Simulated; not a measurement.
# C2H5B2Na at 2 levels of theory: results, times and hardware

C2H5B2Na has 10 atoms, and is taken here as neutral and with spin multiplicity 1. A run at the r²SCAN-D4/def2-SVP level (96 basis functions) took 2.1 s, on 2 threads of an Arm Neoverse V1. Every run below took under ten seconds.

Neighbour distances include: Na–C 2.32 Å, Na–B 2.50 to 2.51 Å, C–C 1.48 Å, B–C 1.35 to 1.73 Å. Single points, run with an electronic-structure code. Each one ran with 2 threads of an Arm Neoverse V1.
- r²SCAN-D4 (def2-SVP, 96 functions; no search from other starts): 2.1 s; energy −290.87992 hartree
- HF (STO-3G, 34 functions): 0.16 s; energy −286.24662 hartree

No cost ratio is given, since the runs differ in settings.

The r²SCAN-D4/def2-SVP run was launched with `dft run input.yaml --threads 2 --pin off --max-ram 4350MiB --events-out events.jsonl --progress --plain --runs-dir runs`.

Times are wall-clock times, each measured once on a host shared with other jobs, which makes it rough. The program was a development build of December 2026, and later builds may differ in speed. Unless noted, its times include a search for a lower state from other starts. The results hold for the settings shown, and need not be converged.
